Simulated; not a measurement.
# H2O2Br: results and run times by method

H2O2Br (SMILES OO.[Br-]) has 5 atoms, and is taken here with a charge of −1 and with spin multiplicity 1. A run at the CCSD(T)/def2-TZVPPD level (171 basis functions) finished in 75 s, on 2 threads of an Arm Neoverse V1. Every run below took under five minutes.

Neighbour distances: O–O 1.44 Å, O–H 0.98 Å. No bond of normal length joins Br and H2O2, which come within 2.33 Å. Single points, computed with an electronic-structure code. Hardware for each run: 2 threads of an Arm Neoverse V1.

| Method | Basis | Energy (hartree) | Correlation energy (hartree) | HOMO–LUMO gap (eV) | Wall time | Notes |
| --- | --- | --- | --- | --- | --- | --- |
| PBE-D4 | def2-TZVPPD (171 functions) | −2725.35530 | – | – | 2.0 s |  |
| revPBE-D4 | def2-TZVPPD (171 functions) | −2725.63365 | – | – | 2.1 s |  |
| B97M-V | def2-TZVPPD (171 functions) | −2725.37547 | – | – | 9.0 s |  |
| r²SCAN-D4 | def2-TZVPPD (171 functions) | −2725.80148 | – | – | 4.0 s |  |
| HF | STO-3G (30 functions) | −2693.33871 | – | – | 0.10 s |  |
| HSE06-D4 | def2-TZVPPD (171 functions) | −2725.43118 | – | – | 3.2 s |  |
| PBE0-D4 | def2-TZVPPD (171 functions) | −2725.43354 | – | 6.35 | 2.8 s |  |
| ωB97M-V | def2-TZVPPD (171 functions) | −2725.70023 | – | – | 9.5 s |  |
| B2PLYP | def2-TZVPPD (171 functions) | −2725.41129 | – | – | 5.5 s | 11 frozen orbitals |
| MP2 | def2-QZVPPD (296 functions) | −2724.56024 | −1.15137 | – | 14 s | 11 frozen orbitals |
| CCSD(T) | def2-TZVPPD (171 functions) | −2724.18883 | −0.83460 | – | 75 s | 11 frozen orbitals |

At the same numerical settings on the same kind of machine, ωB97M-V/def2-TZVPPD took about 4.7 times as long as PBE-D4/def2-TZVPPD, B2PLYP/def2-TZVPPD about 2.7 times and CCSD(T)/def2-TZVPPD about 37 times. No ratio to PBE-D4/def2-TZVPPD is drawn for MP2/def2-QZVPPD, since the runs differ in settings.

The CCSD(T)/def2-TZVPPD run was launched with `dft run in.yaml --threads 2 --pin off --events-out ev --progress --plain --max-ram 5222MiB`.

Each time is the wall time of a single run on a shared host, where other jobs can slow it. The times of the program are those of a development build of December 2026. Unless noted, its times include a search for a lower state from other starts. The results hold for the settings shown, and need not be converged.
